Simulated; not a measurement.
# B32P31F at 2 levels of theory: results, times and hardware

The system is a supercell of composition B32P31F with a charge of +1 per cell. A run at the HSE06 level (64 atoms, 1×1×1 shifted k mesh) finished in 4.0 min, on 7 threads of an Arm Neoverse V2. Every run below took under five minutes.

Cell: 64 atoms, edges of 9.040 Å, angles of 90°, 11.54 Å³ per atom. Single point with forces, populations and analysis of states, computed with an electronic-structure code. Settings: plane waves to 420 eV with PAW; a 1×1×1 shifted k mesh; spin-polarised; symmetry off. HSE06 took 4.0 min on 7 threads of an Arm Neoverse V2. Result: gap 0.92 eV, largest force 0.309 eV/Å, net moment 1.00 μB.

At one k point in this cell, the results of HSE06 may be off.

Starting cell: 64 atoms, edges of 9.040 Å, angles of 90°, 11.54 Å³ per atom. Its atoms' positions may differ from those above. Relaxation of the atoms, run with an electronic-structure code. Further output: populations. Settings: plane waves to 420 eV with PAW; a 1×1×1 shifted k mesh; spin-polarised; symmetry off. PBEsol took 67 s on 7 threads of an Arm Neoverse V2. Result: gap 0.34 eV, net moment 1.00 μB.

The HSE06 run was launched with `dft run in.yaml --threads 7 --pin off --max-ram 13300MiB --runs-dir r --events-out ev --progress --plain`.

Each time is the wall time of a single run on a shared host, where other jobs can slow it. The times of the program are those of a development build of December 2026. With spin, its times can include a search for a lower state. Gaps lie between the cell's highest filled and lowest empty level on the k mesh. Results belong to these settings; their convergence is not shown here.
